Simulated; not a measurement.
How long does r²SCAN take for C4H6ClGeN?

C4H6ClGeN (SMILES Clc1c[nH][c]([GeH3])c1) has 13 atoms, and is taken here as neutral and with spin multiplicity 1. A run at the r²SCAN-D4/def2-SVP level (150 basis functions) took 3.9 s, on 2 threads of an Arm Neoverse V2. Every run below took under ten seconds.

Neighbour distances include: Ge–C 1.93 Å, C–Cl 1.72 Å, C–N 1.35 to 1.36 Å, C–C 1.37 to 1.40 Å. Single points, run with an electronic-structure code. Each run used 2 threads of an Arm Neoverse V2.

Method     Basis                     Energy (hartree)  HOMO–LUMO gap (eV)  Wall time  Notes
r²SCAN-D4  def2-SVP (150 functions)  −2747.25733       5.05                3.9 s      no search from other starts
HF         STO-3G (58 functions)     −2713.18155       –                   0.44 s

No ratio is drawn from the two times, since the runs differ in settings.

The r²SCAN-D4/def2-SVP run was launched with:
    dft run input.yaml --threads 2 --pin off --max-ram 5220MiB --events-out events.jsonl --progress --plain --runs-dir runs

Each time is the wall time of a single run on a shared host, where other jobs can slow it. The program was a development build of December 2026, and later builds may differ in speed. Unless noted, its times include a search for a lower state from other starts. Results belong to these settings; their convergence is not shown here.
